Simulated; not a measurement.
# What PBEsol and r²SCAN cost for TlI

The system is a crystal of composition TlI. A relaxation of cell and atoms at the r²SCAN+rVV10 level (8 atoms, 6×6×2 k mesh) took 1.7 min, on 4 threads of an Arm Neoverse V2. Every run below took under five minutes.

Starting cell: 8 atoms, space group P6_3mc, edges of 5.834, 5.834 and 13.569 Å, angles of 90°, 90° and 120°, 50.00 Å³ per atom. Relaxation of cell and atoms, run with an electronic-structure code. Further output: fields on a grid. Settings: plane waves to 500 eV with PAW; a 6×6×2 k mesh; no spin polarisation. r²SCAN+rVV10 took 1.7 min on 4 threads of an Arm Neoverse V2. Result: relaxed volume 50.48 Å³/atom, gap 2.64 eV.

Starting cell: 4 atoms, space group P6_3mc, edges of 4.323, 4.323 and 7.118 Å, angles of 90°, 90° and 120°, 28.80 Å³ per atom. Relaxation of cell and atoms, run with an electronic-structure code. Settings: plane waves to 420 eV with PAW; a 6×6×4 k mesh; no spin polarisation. PBEsol took 1.9 min on 1 thread of an Intel Xeon Platinum 8259CL (Cascade Lake). Result: relaxed volume 56.11 Å³/atom, gap 2.97 eV.

The r²SCAN+rVV10 run was launched with `dft run input.yaml --threads 4 --pin off --max-ram 4608MiB --backend cpu --events-out ev --progress --plain --runs-dir out`.

Each time is the wall time of a single run on a shared host, where other jobs can slow it. The program was a development build of December 2026, and later builds may differ in speed. Gaps are read on the k mesh, which can miss the band edges. The results hold for the settings shown, and need not be converged.
